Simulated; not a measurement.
# C3H6CuN at 8 levels of theory: results, times and hardware

C3H6CuN has 11 atoms, and is taken here with a charge of +1 and with spin multiplicity 2. A run at the CCSD(T)/def2-TZVPP level (272 basis functions) needed 23 s, on one NVIDIA H100 GPU and 2 threads of an AMD EPYC 7R13 (Zen 3).

Neighbour distances include: Cu–N 1.87 Å, Cu–C 1.91 Å, C–N 1.15 Å, C–C 1.44 Å. Single points, computed with an electronic-structure code. Settings: unrestricted. Hardware for each run: one NVIDIA H100 GPU and 2 threads of an AMD EPYC 7R13 (Zen 3).

| Method | Basis | Energy (hartree) | Correlation energy (hartree) | Wall time | Notes |
| --- | --- | --- | --- | --- | --- |
| PBE-D4 | def2-TZVPP (272 functions) | −1812.54079 | – | 15 s |  |
| r²SCAN-D4 | def2-TZVPP (272 functions) | −1812.89174 | – | 15 s |  |
| B3LYP-D4 | def2-TZVPP (272 functions) | −1813.06889 | – | 9.5 s |  |
| PBE0-D4 | def2-TZVPP (272 functions) | −1812.54903 | – | 13 s |  |
| ωB97M-V | def2-TZVPP (272 functions) | −1812.82722 | – | 13 s |  |
| B2PLYP | def2-TZVPP (272 functions) | −1812.56377 | – | 12 s | 13 frozen orbitals |
| MP2 | def2-QZVPP (508 functions) | −1811.55623 | −1.16367 | 17 s | 13 frozen orbitals |
| CCSD(T) | def2-TZVPP (272 functions) | −1811.50240 | −1.15931 | 23 s | 13 frozen orbitals |

No ratio to PBE-D4/def2-TZVPP is drawn for the higher levels, because of different settings or searches for a lower state. The T1 diagnostic reaches 0.079, so coupled cluster is less dependable here than usual.

The CCSD(T)/def2-TZVPP run was launched with `dft run in.yaml --threads 2 --pin off --events-out ev --progress --plain --max-ram 32768MiB --backend cuda --devices 0, --max-vram 18GiB`.

Each time is the wall time of a single run on a shared host, where other jobs can slow it. Other jobs may have used the GPU too. The times of the program are those of a development build of December 2026. Unless noted, its times include a search for a lower state from other starts. The results hold for the settings shown, and need not be converged.
